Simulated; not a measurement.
# How long does PBE0 take for CH3OS?

CH3OS (SMILES OC=[SH+]) has 6 atoms, and is taken here with a charge of +1 and with spin multiplicity 3, which need not be its ground state. A run at the PBE0/def2-TZVPD level (150 basis functions) took 6.9 s, on 1 thread of an Arm Neoverse V2. Every run below took under ten seconds.

Neighbour distances include: C–S 1.67 Å, C–O 1.28 Å, S–H 1.36 Å, O–H 0.98 Å. Single point, run with an electronic-structure code. Settings: def2-TZVPD (150 functions); unrestricted. PBE0 took 6.9 s on 1 thread of an Arm Neoverse V2. Result: energy −512.67682 hartree.

Another geometry was used too. Neighbour distances include: C–S 1.66 Å, C–O 1.28 Å, S–H 1.35 Å, O–H 0.98 Å. Single point, run with an electronic-structure code. Settings: def2-SVP (61 functions); unrestricted; no search from other starts. r²SCAN-D4 took 2.6 s on 1 thread of an Arm Neoverse V2. Result: energy −512.57682 hartree.

The PBE0/def2-TZVPD run was launched with `dft run input.yaml --threads 1 --pin off --max-ram 2610MiB --events-out events.jsonl --progress --plain --runs-dir runs`.

Times are wall-clock times, each measured once on a shared host, where other jobs can slow it. The program was a development build of December 2026, and later builds may differ in speed. Unless noted, its times include a search for a lower state from other starts. Results belong to these settings; their convergence is not shown here.
